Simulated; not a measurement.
# What HF and r²SCAN cost for C3H7BZn

C3H7BZn has 12 atoms, and is taken here as neutral and with spin multiplicity 1. A run at the r²SCAN-D4/def2-SVP level (122 basis functions) finished in 2.4 s, on 2 threads of an Arm Neoverse V2.

Neighbour distances include: Zn–B 2.04 Å, C–C 1.52 to 1.53 Å, B–C 1.57 Å, C–H 1.08 to 1.09 Å. Single points, computed with an electronic-structure code. Each one ran with 2 threads of an Arm Neoverse V2.

| Method | Basis | Energy (hartree) | Wall time | Notes |
| --- | --- | --- | --- | --- |
| r²SCAN-D4 | def2-SVP (122 functions) | −1922.23984 | 2.4 s | no search from other starts |
| HF | STO-3G (45 functions) | −1897.87795 | 0.66 s |  |

No ratio is drawn from the two times, since the runs differ in settings.

The r²SCAN-D4/def2-SVP run was launched with `dft run input.yaml --threads 2 --pin off --max-ram 4350MiB --events-out events.jsonl --progress --plain --runs-dir runs`.

Each time is the wall time of a single run on a shared host, where other jobs can slow it. The times of the program are those of a development build of December 2026. Unless noted, its times include a search for a lower state from other starts. The results hold for the settings shown, and need not be converged.
